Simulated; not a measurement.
# CH4Ga: results and run times by method

CH4Ga has 6 atoms, and is taken here with a charge of −1 and with spin multiplicity 1. A run at the r²SCAN-D4/def2-SVPD level (90 basis functions) finished in 1.1 s, on 2 threads of an Arm Neoverse V1. Every run below took under ten seconds.

Neighbour distances: Ga–C 2.22 Å, C–H 1.10 to 1.11 Å. No bond of normal length joins CH3Ga and H, which come within 2.18 Å. Single points, computed with an electronic-structure code. Each run used 2 threads of an Arm Neoverse V1.
- r²SCAN-D4 (def2-SVPD, 90 functions; no search from other starts): 1.1 s; energy −1965.01375 hartree
- HF (STO-3G, 27 functions): 0.42 s; energy −1940.33137 hartree

No cost ratio is given, since the runs differ in settings.

The r²SCAN-D4/def2-SVPD run was launched with `dft run input.yaml --threads 2 --pin off --max-ram 4350MiB --events-out events.jsonl --progress --plain --runs-dir runs`.

Times are wall-clock times, each measured once on a shared host, where other jobs can slow it. The program was a development build of December 2026, and later builds may differ in speed. Unless noted, its times include a search for a lower state from other starts. The results hold for the settings shown, and need not be converged.
